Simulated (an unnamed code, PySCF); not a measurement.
# The cost of calculations on CHO2

CHO2 (SMILES [O]C=O) has 4 atoms, and is taken here as neutral and with spin multiplicity 4, which need not be its ground state. A run at the full CI/STO-3G level (16 basis functions) needed 6.9 s in the unnamed code, on 1 thread of an Intel Xeon Platinum 8259CL (Cascade Lake).

Neighbour distances: C–O 1.21 Å, C–H 1.17 Å. Single points, computed with the unnamed code. Settings: STO-3G (16 functions); unrestricted. Each one ran with 1 thread of an Intel Xeon Platinum 8259CL (Cascade Lake).

| Method | Energy (hartree) | Correlation energy (hartree) | Wall time | Notes |
| --- | --- | --- | --- | --- |
| BLYP | −186.21079 | – | 2.1 s |  |
| PBE | −186.07809 | – | 2.1 s |  |
| r²SCAN | −186.21844 | – | 6.9 s |  |
| HF | −185.44267 | – | 0.18 s |  |
| B3LYP | −186.26708 | – | 2.0 s |  |
| HSE06 | −186.10006 | – | 2.3 s |  |
| ωB97M-V | −186.27444 | – | 18 s |  |
| B2PLYP | −186.02785 | – | 2.2 s | 3 frozen orbitals |
| MP2 | −185.51141 | −0.06874 | 0.18 s | 3 frozen orbitals |
| RPA@PBE | −185.61279 | −0.26907 | 2.5 s | 3 frozen orbitals |
| CCSD(T) | −185.54018 | −0.09752 | 0.34 s | 3 frozen orbitals |
| CCSDT | −185.54084 | −0.09817 | 1.6 s | 3 frozen orbitals |
| CCSDT(Q) | −185.54091 | −0.09824 | 2.1 s | 3 frozen orbitals |
| CCSDTQ | −185.54091 | −0.09825 | 1.9 min | 3 frozen orbitals |
| full CI | −185.54089 | – | 6.9 s | 3 frozen orbitals |

No ratio to PBE is drawn for the higher levels, because of different settings or searches for a lower state. CCSDTQ lies 0.73 millihartree below CCSD(T).

The geometry is the same as above. Single points, computed with PySCF 2.14.0. Settings: STO-3G (16 functions); unrestricted. Hardware for each run: 1 thread of an Arm Neoverse V2.

| Method | Energy (hartree) | Correlation energy (hartree) | Dipole (D) | Notes |
| --- | --- | --- | --- | --- |
| PBE | −186.07321 | – | 0.63 |  |
| r²SCAN | −186.21844 | – | 0.62 |  |
| PBE0 | −186.10796 | – | 0.60 |  |
| B2PLYP | −186.02785 | – | – | 3 frozen orbitals |
| MP2 | −185.51141 | −0.06874 | – | 3 frozen orbitals |
| CISD | −185.53537 | −0.09271 | – | 3 frozen orbitals |
| CCSD(T) | −185.54018 | −0.09752 | – | 3 frozen orbitals |
| CCSDT | −185.54084 | −0.09817 | – | 3 frozen orbitals |

CCSDT lies 0.66 millihartree below CCSD(T).

The full CI run was launched with `dft run in.yaml --threads 1 --pin off --max-ram 2610MiB --events-out events.jsonl --progress --plain --runs-dir runs`.

Times are wall-clock times, each measured once on a host shared with other jobs, which makes it rough. The unnamed code was a development build of December 2026, and later builds may differ in speed. Unless noted, its times include a search for a lower state from other starts. Results belong to these settings; their convergence is not shown here.
